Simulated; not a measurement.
# What HF and r²SCAN cost for Si2NHO

Si2NHO (SMILES N#[Si][SiH]=O) has 5 atoms, and is taken here as neutral and with spin multiplicity 1. A run at the r²SCAN-D4/def2-SVP level (69 basis functions) finished in 1.8 s, on 1 thread of an Arm Neoverse V1. Every run below took under ten seconds.

Neighbour distances: Si–Si 2.28 Å, Si–O 1.51 Å, Si–N 1.56 Å, Si–H 1.47 Å. Single points, computed with an electronic-structure code. Hardware for each run: 1 thread of an Arm Neoverse V1.

| Method | Basis | Energy (hartree) | Wall time | Notes |
| --- | --- | --- | --- | --- |
| r²SCAN-D4 | def2-SVP (69 functions) | −709.03005 | 1.8 s | no search from other starts |
| HF | STO-3G (29 functions) | −699.13448 | 0.18 s |  |

No ratio is drawn from the two times, since the runs differ in settings.

The r²SCAN-D4/def2-SVP run was launched with `dft run input.yaml --threads 1 --pin off --max-ram 2610MiB --events-out events.jsonl --progress --plain --runs-dir runs`.

Each time is the wall time of a single run on a host shared with other jobs, which makes it rough. The program was a development build of December 2026, and later builds may differ in speed. Unless noted, its times include a search for a lower state from other starts. The results hold for the settings shown, and need not be converged.
